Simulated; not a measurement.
# What PBE and PBE0 cost for LiAlClF

LiAlClF has 4 atoms, and is taken here as neutral and with spin multiplicity 1. A geometry optimisation at the PBE0-D4/def2-TZVP level (119 basis functions) needed 12 s, on 2 threads of an AMD EPYC 9R45 (Zen 5). Every run below took under a minute.

Neighbour distances at the start: Al–Cl 2.13 Å, Li–Al 2.79 Å, Li–F 1.55 Å. Geometry optimisation, run with an electronic-structure code. Settings: def2-TZVP (119 functions). PBE0-D4 took 12 s on 2 threads of an AMD EPYC 9R45 (Zen 5). Result: energy −809.83732 hartree, dipole 7.19 D.

Neighbour distances at the start: Al–Cl 2.15 Å, Li–Al 2.59 Å, Li–F 1.88 Å. Geometry optimisation, run with an electronic-structure code. Settings: def2-SVP (59 functions). PBE-D4 took 2.4 s on 2 threads of an AMD EPYC 9R45 (Zen 5). Result: energy −809.35411 hartree, dipole 5.25 D.

The PBE0-D4/def2-TZVP run was launched with `dft run in.yaml --threads 2 --pin off --events-out ev --progress --plain --max-ram 4352MiB`.

Times are wall-clock times, each measured once on a host shared with other jobs, which makes it rough. The program was a development build of December 2026, and later builds may differ in speed. Unless noted, its times include a search for a lower state from other starts. Results belong to these settings; their convergence is not shown here.
